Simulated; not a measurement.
# What LDA and CCSD(T) cost for C2H5NOZn

C2H5NOZn (SMILES C=[N][Zn][O]C) has 10 atoms, and is taken here as neutral and with spin multiplicity 1. A run at the CCSD(T)/def2-TZVPP level (258 basis functions) needed 2.9 min, on 4 threads of an AMD EPYC 7B13 (Zen 3). Every run below took under five minutes.

Neighbour distances include: Zn–O 1.77 Å, Zn–N 1.82 Å, C–O 1.40 Å, C–N 1.26 Å. Single points, run with an electronic-structure code. Each run used 4 threads of an AMD EPYC 7B13 (Zen 3).

| Method | Basis | Energy (hartree) | Correlation energy (hartree) | HOMO–LUMO gap (eV) | Dipole (D) | Wall time | Notes |
| --- | --- | --- | --- | --- | --- | --- | --- |
| LDA | def2-TZVPP (258 functions) | −1984.03638 | – | 3.23 | – | 1.2 s |  |
| BLYP-D4 | def2-TZVPP (258 functions) | −1988.69285 | – | 3.38 | – | 2.0 s |  |
| B97M-V | def2-TZVPP (258 functions) | −1988.26169 | – | 3.96 | – | 7.5 s |  |
| r²SCAN-D4 | def2-TZVPP (258 functions) | −1988.52196 | – | 3.81 | 2.24 | 3.8 s | also forces |
| HSE06-D4 | def2-TZVPP (258 functions) | −1988.14946 | – | 4.91 | – | 3.2 s |  |
| PBE0-D4 | def2-TZVPP (258 functions) | −1988.16202 | – | 5.69 | – | 2.9 s |  |
| r²SCAN0-D4 | def2-TZVPP (258 functions) | −1988.45063 | – | 5.99 | – | 4.1 s |  |
| B2PLYP | def2-TZVPP (258 functions) | −1988.21079 | – | – | – | 5.5 s | 13 frozen orbitals |
| MP2 | def2-QZVPP (478 functions) | −1987.24022 | −1.37168 | – | – | 19 s | 13 frozen orbitals |
| RPA@PBE | def2-TZVPP (258 functions) | −1987.59887 | −1.87245 | – | – | 5.5 s | 13 frozen orbitals |
| CCSD(T) | def2-TZVPP (258 functions) | −1987.12078 | −1.30500 | – | – | 2.9 min | 13 frozen orbitals |

On like hardware and at like settings, B2PLYP/def2-TZVPP took about 4.6 times as long as LDA/def2-TZVPP, RPA@PBE/def2-TZVPP about 4.6 times and CCSD(T)/def2-TZVPP about 140 times. No ratio to LDA/def2-TZVPP is drawn for r²SCAN-D4/def2-TZVPP or MP2/def2-QZVPP, since the runs differ in settings.

The CCSD(T)/def2-TZVPP run was launched with `dft run in.yaml --threads 4 --pin off --events-out ev --progress --plain --max-ram 10444MiB`.

Each time is the wall time of a single run on a shared host, where other jobs can slow it. The times of the program are those of a development build of December 2026. Unless noted, its times include a search for a lower state from other starts. Results belong to these settings; their convergence is not shown here.
